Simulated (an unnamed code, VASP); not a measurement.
# Timings for CdS: r²SCAN

The system is a crystal of composition CdS. A relaxation of cell and atoms at the r²SCAN+rVV10 level (4 atoms, 8×8×8 k mesh) needed 2.7 min in the unnamed code, on 2 threads of an Arm Neoverse V2.

Starting cell: 4 atoms, space group I4/mmm, edges of 7.730 Å, angles of 152.2°, 152.2° and 39.8°, 25.11 Å³ per atom. Relaxation of cell and atoms, run with the unnamed code. Further output: fields on a grid. Settings: plane waves to 500 eV with PAW; an 8×8×8 k mesh; no spin polarisation. r²SCAN+rVV10 took 2.7 min on 2 threads of an Arm Neoverse V2. Result: relaxed volume 23.46 Å³/atom, gap 0.64 eV.

Another cell: 2 atoms, edges of 3.890 Å, angles of 119.8°, 119.8° and 90.4°, 20.88 Å³ per atom. Single point with forces and stress, run with VASP 6.6.1. Settings: plane waves to 500 eV with PAW (Cd, S); a 5×5×5 k mesh; no spin polarisation. PBE result: gap 0.73 eV, pressure 0.0 GPa.

The r²SCAN+rVV10 run was launched with `dft run input.yaml --threads 2 --pin off --max-ram 2211MiB --backend cpu --events-out ev --progress --plain --runs-dir out`.

Times are wall-clock times, each measured once on a host shared with other jobs, which makes it rough. The unnamed code was a development build of December 2026, and later builds may differ in speed. Gaps are read on the k mesh, which can miss the band edges. Results belong to these settings; their convergence is not shown here.
